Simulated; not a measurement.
How long does HSE06 take for Al15SiN16H?

The system is a supercell of composition Al15SiN16H with a charge of +1 per cell. A run at the HSE06 level (33 atoms, 1×1×1 shifted k mesh) took 10 s, on one NVIDIA H100 GPU and 4 threads of an AMD EPYC 7R13 (Zen 3). Every run below took under a minute.

Cell: 33 atoms, edges of 6.228, 6.228 and 9.967 Å, angles of 90°, 90° and 120°, 10.14 Å³ per atom. Single points with forces, populations and analysis of states, computed with an electronic-structure code. Settings: a 1×1×1 shifted k mesh; spin-polarised; symmetry off.

Method  Basis        Gap (eV)  Largest force (eV/Å)  Net moment (μB)  Wall time  Hardware
r²SCAN  PAW, 500 eV  2.03      0.085                 1.00             21 s       4 threads, AMD EPYC 7R13 (Zen 3)
HSE06   PAW, 420 eV  2.78      0.161                 1.00             10 s       1 × NVIDIA H100 + 4 threads, AMD EPYC 7R13 (Zen 3)

No ratio is drawn from the two times, since the runs differ in hardware and settings.

The HSE06 run was launched with:
    dft run in.yaml --threads 4 --pin off --max-ram 61750MiB --runs-dir r --events-out ev --progress --plain --backend cuda --devices 0, --max-vram 37GiB

Each time is the wall time of a single run on a shared host, where other jobs can slow it. Other jobs may have used the GPU too. The times of the program are those of a development build of December 2026. With spin, its times can include a search for a lower state. Gaps lie between the cell's highest filled and lowest empty level on the k mesh. The 1×1×1 mesh is coarse, and a denser one would cost more. The results hold for the settings shown, and need not be converged.
